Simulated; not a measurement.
# Cu34In at 3 levels of theory: results, times and hardware

The system is a supercell of composition Cu34In. A run at the r²SCAN level (35 atoms, 3×3×2 k mesh) needed 13 s, on one NVIDIA H100 GPU and 2 threads of an AMD EPYC 7R13 (Zen 3). Every run below took under a minute.

Cell: 35 atoms, edges of 7.701, 7.701 and 10.268 Å, angles of 60°, 12.30 Å³ per atom. Single points with forces, run with an electronic-structure code. Settings: a 3×3×2 k mesh; no spin polarisation. Each run used one NVIDIA H100 GPU and 2 threads of an AMD EPYC 7R13 (Zen 3).
- LDA (plane waves to 420 eV with PAW (an earlier set)): 7.5 s; no gap, largest force 0.133 eV/Å
- PBEsol (plane waves to 420 eV with PAW (an earlier set)): 7.2 s; no gap, largest force 0.073 eV/Å
- r²SCAN (plane waves to 500 eV with PAW (an earlier set)): 13 s; no gap, largest force 0.070 eV/Å

No ratio to LDA is drawn for r²SCAN, since the runs differ in settings.

Times are wall-clock times, each measured once on a shared host, where other jobs can slow it. Other jobs may have used the GPU too. The program was a development build of December 2026, and later builds may differ in speed. Results belong to these settings; their convergence is not shown here.
